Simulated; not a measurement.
# LiF at 2 levels of theory: results, times and hardware

LiF has 2 atoms, and is taken here with a charge of −1 and with spin multiplicity 2. A run at the PBE0/def2-TZVPD level (57 basis functions) needed 1.8 s, on 1 thread of an AMD EPYC (Zen 3). Every run below took under ten seconds.

Neighbour distances: Li–F 1.56 Å. Single point, run with an electronic-structure code. Settings: def2-TZVPD (57 functions); unrestricted; no search from other starts. PBE0 took 1.8 s on 1 thread of an AMD EPYC (Zen 3). Result: energy −107.36351 hartree.

Neighbour distances: Li–F 1.56 Å. Single point, computed with an electronic-structure code. Settings: cc-pV5Z (182 functions); unrestricted. SVWN5 took 5.1 s on 1 thread of an Arm Neoverse V1. Result: energy −106.72030 hartree.

The PBE0/def2-TZVPD run was launched with `dft run input.yaml --threads 1 --pin off --max-ram 2610MiB --events-out events.jsonl --progress --plain --runs-dir runs`.

Times are wall-clock times, each measured once on a shared host, where other jobs can slow it. The times of the program are those of a development build of December 2026. Unless noted, its times include a search for a lower state from other starts. Results belong to these settings; their convergence is not shown here.
